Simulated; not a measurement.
# The cost of calculations on S2F

S2F has 3 atoms, and is taken here as neutral and with spin multiplicity 6, which need not be its ground state. A run at the CCSD(T)/def2-QZVPP level (197 basis functions) took 79 s, on 4 threads of an Arm Neoverse V1. Every run below took under five minutes.

Neighbour distances: S–S 1.95 Å, S–F 1.74 Å. Single points, run with an electronic-structure code. Settings: unrestricted.

| Method | Basis | Energy (hartree) | Correlation energy (hartree) | Wall time | Hardware | Notes |
| --- | --- | --- | --- | --- | --- | --- |
| LDA | cc-pVDZ (50 functions) | −892.43814 | – | 2.3 s | 1 thread, Arm Neoverse V1 |  |
| PBE | cc-pVDZ (50 functions) | −895.39339 | – | 1.8 s | 1 thread, Arm Neoverse V1 |  |
| B97M-V | cc-pVDZ (50 functions) | −895.56953 | – | 8.5 s | 1 thread, Arm Neoverse V1 |  |
| r²SCAN | cc-pVDZ (50 functions) | −895.72900 | – | 4.6 s | 1 thread, Arm Neoverse V1 |  |
| HF | cc-pVDZ (50 functions) | −894.11341 | – | 0.90 s | 1 thread, Arm Neoverse V1 |  |
| B3LYP | cc-pVDZ (50 functions) | −895.84261 | – | 2.9 s | 1 thread, Arm Neoverse V1 |  |
| PBE0 | cc-pVDZ (50 functions) | −895.44491 | – | 2.3 s | 1 thread, Arm Neoverse V1 |  |
| ωB97M-V | cc-pVDZ (50 functions) | −895.72944 | – | 11 s | 1 thread, Arm Neoverse V1 |  |
| B2PLYP | cc-pVDZ (50 functions) | −895.45699 | – | 2.7 s | 1 thread, Arm Neoverse V1 | 11 frozen orbitals |
| MP2 | cc-pVDZ (50 functions) | −894.50203 | −0.38862 | 2.6 s | 1 thread, Arm Neoverse V1 | 11 frozen orbitals |
| RPA@PBE | cc-pVDZ (50 functions) | −894.72854 | −0.66946 | 3.2 s | 1 thread, Arm Neoverse V1 | 11 frozen orbitals |
| CCSD(T) | cc-pVDZ (50 functions) | −894.54808 | −0.43467 | 10 s | 1 thread, Arm Neoverse V1 | 11 frozen orbitals |
| CCSD(T) | def2-TZVPP (115 functions) | −894.79223 | −0.59531 | 14 s | 1 × NVIDIA H100 + 2 threads, AMD EPYC 7R13 (Zen 3) | 11 frozen orbitals |
| CCSD(T) | def2-QZVPP (197 functions) | −894.87929 | −0.64773 | 79 s | 4 threads, Arm Neoverse V1 | 11 frozen orbitals |
| CCSDT(Q) | cc-pVDZ (50 functions) | −894.55142 | −0.43800 | 82 s | 1 thread, Arm Neoverse V1 | 11 frozen orbitals |

No ratio to PBE/cc-pVDZ is drawn for the higher levels, because of different hardware or settings or searches for a lower state. CCSDT(Q)/cc-pVDZ lies 3.34 millihartree below CCSD(T)/cc-pVDZ.

The CCSD(T)/def2-QZVPP run was launched with `dft run in.yaml --threads 4 --pin off --events-out ev --progress --plain --max-ram 9574MiB`.

Times are wall-clock times, each measured once on a host shared with other jobs, which makes it rough. Other jobs may have used the GPU too. The program was a development build of December 2026, and later builds may differ in speed. Unless noted, its times include a search for a lower state from other starts. The results hold for the settings shown, and need not be converged.
